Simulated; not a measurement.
# ZrH2O2Cl2: results and run times by method

ZrH2O2Cl2 has 7 atoms, and is taken here with a charge of +1 and with spin multiplicity 2. A run at the PBE0-D4/def2-TZVP level (188 basis functions) needed 11 s, on 4 threads of an Arm Neoverse V2, building on an earlier run. Every run below took under a minute.

Neighbour distances: Zr–Cl 2.37 Å, Zr–O 1.90 Å, O–H 0.96 Å. Single points, computed with an electronic-structure code. Settings: def2-TZVP (188 functions); unrestricted; no search from other starts; core potential; started from an earlier run. Hardware for each run: 4 threads of an Arm Neoverse V2.
- PBE-D4: 9.5 s; energy −1118.61554 hartree
- r²SCAN-D4: 36 s; energy −1119.01450 hartree
- PBE0-D4: 11 s; energy −1118.63471 hartree

No ratio to PBE-D4 is drawn for r²SCAN-D4 or PBE0-D4, because of a start from an earlier run.

The PBE0-D4 run was launched with `dft run in.yaml --threads 4 --pin off --events-out ev --progress --plain --max-ram 3916MiB`.

Each time is the wall time of a single run on a host shared with other jobs, which makes it rough. The times of the program are those of a development build of December 2026. Results belong to these settings; their convergence is not shown here.
